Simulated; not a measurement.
How long does r²SCAN take for PaS?

The system is a crystal of composition PaS. A run at the r²SCAN level (2 atoms, 10×10×10 k mesh) took 54 s, on 2 threads of an Arm Neoverse V1. Every run below took under a minute.

Cell: 2 atoms, space group Fm-3m, edges of 3.893 Å, angles of 60°, 20.87 Å³ per atom. Single points with forces and stress, run with an electronic-structure code. Settings: a 10×10×10 k mesh. Each run used 2 threads of an Arm Neoverse V1.

Method  Basis        Gap (eV)  Pressure (GPa)  Net moment (μB)  Wall time  Notes
PBE     PAW, 420 eV  none      0.0             –                1.2 s      no spin polarisation
r²SCAN  PAW, 500 eV  none      0.9             0.66             54 s       spin-polarised; also populations and fields on a grid

No ratio is drawn from the two times, since the runs differ in settings.

The r²SCAN run was launched with:
    dft run input.yaml --threads 2 --pin off --max-ram 3072MiB --backend cpu --events-out ev --progress --plain --runs-dir out

Each time is the wall time of a single run on a shared host, where other jobs can slow it. The times of the program are those of a development build of December 2026. With spin, its times can include a search for a lower state. The results hold for the settings shown, and need not be converged.
